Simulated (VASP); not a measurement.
# What PBEsol and HSE06 cost for C12H4O4

The system is a slab of composition C12H4O4. A run at the HSE06 level (20 atoms, 4×3×1 k mesh) took 31 min in VASP, with 1 MPI rank on an AMD EPYC (Zen 5).

Cell: 20 atoms, edges of 2.513, 3.554 and 21.782 Å, angles of 90°. Single points with forces and stress, run with VASP 6.6.1. Settings: plane waves to 520 eV with PAW (C, H, O); no spin polarisation.
- PBEsol (6×4×1 mesh): 6.7 min with 1 MPI rank on an Intel Xeon Platinum 8481C (Sapphire Rapids); gap 3.82 eV, largest force 0.181 eV/Å
- HSE06 (4×3×1 mesh; PRECFOCK = Fast): 31 min with 1 MPI rank on an AMD EPYC (Zen 5); gap 5.34 eV, largest force 0.509 eV/Å

No cost ratio is given, since the runs differ in hardware and settings. The time of HSE06 includes a first step with PBE, which took 1.7 min.

Each step of the HSE06 run was launched with `mpirun -np 1 vasp_std > vasp.out`.

Times are wall-clock times, each measured once on a host shared with other jobs, which makes it rough. Gaps lie between the cell's highest filled and lowest empty level on the k mesh. The results hold for the settings shown, and need not be converged.
